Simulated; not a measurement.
# HfF3: results and run times by method

HfF3 has 4 atoms, and is taken here as neutral and with spin multiplicity 6, which need not be its ground state. A run at the CCSDT(Q)/def2-SVP level (74 basis functions) finished in 7.1 min, on one NVIDIA H100 GPU and 2 threads of an AMD EPYC 7R13 (Zen 3). Every run below took under ten minutes.

Neighbour distances: Hf–F 1.91 to 2.13 Å. Single points, computed with an electronic-structure code. Settings: def2-SVP (74 functions); unrestricted; core potential.

| Method | Energy (hartree) | Correlation energy (hartree) | Dipole (D) | Wall time | Hardware | Notes |
| --- | --- | --- | --- | --- | --- | --- |
| PBE | −346.76980 | – | – | 43 s | 1 thread, AMD EPYC 7R13 (Zen 3) |  |
| r²SCAN | −346.91503 | – | 0.40 | 2.3 min | 1 thread, AMD EPYC 7R13 (Zen 3) | also forces |
| HF | −345.29902 | – | – | 18 s | 1 thread, AMD EPYC 7R13 (Zen 3) |  |
| B3LYP | −347.00789 | – | – | 62 s | 1 thread, AMD EPYC 7R13 (Zen 3) |  |
| CAM-B3LYP | −346.85733 | – | – | 43 s | 1 thread, AMD EPYC 7R13 (Zen 3) |  |
| ωB97M-V | −346.80113 | – | 1.01 | 1.7 min | 1 thread, AMD EPYC 7R13 (Zen 3) | also forces |
| B2PLYP | −346.56386 | – | – | 57 s | 1 thread, AMD EPYC 7R13 (Zen 3) | 7 frozen orbitals |
| RPA@PBE | −346.19407 | −1.09574 | – | 54 s | 1 thread, AMD EPYC 7R13 (Zen 3) | 7 frozen orbitals |
| CCSD(T) | −345.86157 | −0.56255 | – | 9.5 min | 1 thread, AMD EPYC 7R13 (Zen 3) | 7 frozen orbitals; also forces |
| CCSDT(Q) | −345.87052 | −0.57149 | – | 7.1 min | 1 × NVIDIA H100 + 2 threads, AMD EPYC 7R13 (Zen 3) | 7 frozen orbitals |

No ratio to PBE is drawn for the higher levels, because of different hardware or settings or searches for a lower state. CCSDT(Q) lies 8.95 millihartree below CCSD(T). The T1 diagnostic reaches 0.047, so coupled cluster is less dependable here than usual. A busy host probably lengthened the run of RPA@PBE.

The CCSDT(Q) run was launched with `dft run in.yaml --threads 2 --pin off --events-out ev --progress --plain --max-ram 16896MiB --backend cuda --devices 0, --max-vram 18GiB`.

Each time is the wall time of a single run on a host shared with other jobs, which makes it rough. Other jobs may have used the GPU too. The times of the program are those of a development build of December 2026. Unless noted, its times include a search for a lower state from other starts. The results hold for the settings shown, and need not be converged.
